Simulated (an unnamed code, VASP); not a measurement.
# What r²SCAN cost for Hg2ZnSb2

The system is a crystal of composition Hg2ZnSb2. A relaxation of cell and atoms at the r²SCAN+rVV10 level (10 atoms, 6×6×6 k mesh) finished in 5.9 min in the unnamed code, on 4 threads of an Arm Neoverse V1.

Starting cell: 10 atoms, space group I4_1/amd, edges of 8.436 Å, angles of 140.8°, 140.8° and 56.7°, 23.82 Å³ per atom. Relaxation of cell and atoms, run with the unnamed code. Further output: fields on a grid. Settings: plane waves to 500 eV with PAW; a 6×6×6 k mesh; no spin polarisation. r²SCAN+rVV10 took 5.9 min on 4 threads of an Arm Neoverse V1. Result: relaxed volume 24.95 Å³/atom, no gap.

The cell is the same as at the start above. Single point with forces and stress, computed with VASP 6.6.1. Settings: plane waves to 500 eV with PAW (Hg, Sb, Zn); a 4×4×4 k mesh; no spin polarisation; PBEsol with 1 MPI rank on an Intel Xeon (Emerald Rapids). Result: no gap, pressure 0.2 GPa, largest force 0.008 eV/Å.

The r²SCAN+rVV10 run was launched with `dft run input.yaml --threads 4 --pin off --max-ram 4608MiB --backend cpu --events-out ev --progress --plain --runs-dir out`.

Times are wall-clock times, each measured once on a host shared with other jobs, which makes it rough. The times of the unnamed code are those of a development build of December 2026. The results hold for the settings shown, and need not be converged.
